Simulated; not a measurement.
# The cost of calculations on C2H7GeLi

C2H7GeLi has 11 atoms, and is taken here as neutral and with spin multiplicity 1. A run at the r²SCAN-D4/def2-SVP level (104 basis functions) finished in 3.3 s, on 2 threads of an Arm Neoverse V1. Every run below took under ten seconds.

Neighbour distances include: Ge–C 2.02 Å, Li–Ge 2.66 Å, C–C 1.52 Å, Li–C 2.25 to 2.38 Å. Single points, computed with an electronic-structure code. Each run used 2 threads of an Arm Neoverse V1.

| Method | Basis | Energy (hartree) | Wall time | Notes |
| --- | --- | --- | --- | --- |
| r²SCAN-D4 | def2-SVP (104 functions) | −2164.45019 | 3.3 s | no search from other starts |
| HF | STO-3G (40 functions) | −2137.87497 | 0.22 s |  |

No ratio is drawn from the two times, since the runs differ in settings.

The r²SCAN-D4/def2-SVP run was launched with `dft run input.yaml --threads 2 --pin off --max-ram 4350MiB --events-out events.jsonl --progress --plain --runs-dir runs`.

Each time is the wall time of a single run on a host shared with other jobs, which makes it rough. The times of the program are those of a development build of December 2026. Unless noted, its times include a search for a lower state from other starts. Results belong to these settings; their convergence is not shown here.
